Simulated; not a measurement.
# Na4H5 at 5 levels of theory: results, times and hardware

Na4H5 has 9 atoms, and is taken here as neutral and with spin multiplicity 2. A run at the B3LYP-D4/def2-TZVP level (158 basis functions) took 4.9 s, on 4 threads of an Arm Neoverse V1, building on an earlier run. Every run below took under ten seconds.

Neighbour distances: Na–Na 3.61 to 3.89 Å, Na–H 2.01 to 2.03 Å. No bond of normal length joins Na4H3, H and H, which come within 0.82 Å. Single points, run with an electronic-structure code. Settings: def2-TZVP (158 functions); unrestricted; no search from other starts; started from an earlier run. Hardware for each run: 4 threads of an Arm Neoverse V1.

| Method | Energy (hartree) | Dipole (D) | Wall time | Notes |
| --- | --- | --- | --- | --- |
| PBE-D4 | −651.62988 | 0.83 | 3.6 s | also forces |
| r²SCAN-D4 | −651.97713 | – | 7.0 s |  |
| B3LYP-D4 | −652.18989 | – | 4.9 s |  |
| CAM-B3LYP-D4 | −652.06998 | – | 5.5 s |  |
| PBE0-D4 | −651.68833 | – | 4.8 s |  |

No ratio to PBE-D4 is drawn for the higher levels, since the runs differ in settings.

The B3LYP-D4 run was launched with `dft run in.yaml --threads 4 --pin off --events-out ev --progress --plain --max-ram 3916MiB`.

Times are wall-clock times, each measured once on a shared host, where other jobs can slow it. The program was a development build of December 2026, and later builds may differ in speed. Results belong to these settings; their convergence is not shown here.
